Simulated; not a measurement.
# How long does r²SCAN take for MgVCrP2O8F2?

The system is a periodic cell of composition MgVCrP2O8F2. A run at the r²SCAN level (15 atoms, 5×5×4 k mesh) took 15 min, on 1 thread of an Arm Neoverse V2.

Cell: 15 atoms, space group P1, edges of 5.223, 5.408 and 7.396 Å, angles of 107.5°, 109.1° and 97.2°, 12.15 Å³ per atom. Single points with forces, stress, populations and field gradients, computed with an electronic-structure code. Settings: a 5×5×4 k mesh; spin-polarised. Each run used 1 thread of an Arm Neoverse V2.

| Method | Basis | Gap (eV) | Pressure (GPa) | Largest force (eV/Å) | Net moment (μB) | Wall time | Notes |
| --- | --- | --- | --- | --- | --- | --- | --- |
| PBE | PAW, 420 eV | 0.23 | −1.6 | 0.756 | 5.00 | 7.0 min |  |
| r²SCAN | PAW, 500 eV | 0.99 | −6.7 | 0.426 | 5.00 | 15 min | also fields on a grid |

No ratio is drawn from the two times, since the runs differ in settings.

The r²SCAN run was launched with `dft run input.yaml --threads 1 --pin off --max-ram 3072MiB --backend cpu --events-out ev --progress --plain --runs-dir out`.

Each time is the wall time of a single run on a shared host, where other jobs can slow it. The program was a development build of December 2026, and later builds may differ in speed. With spin, its times can include a search for a lower state. Gaps are read on the k mesh, which can miss the band edges. The results hold for the settings shown, and need not be converged.
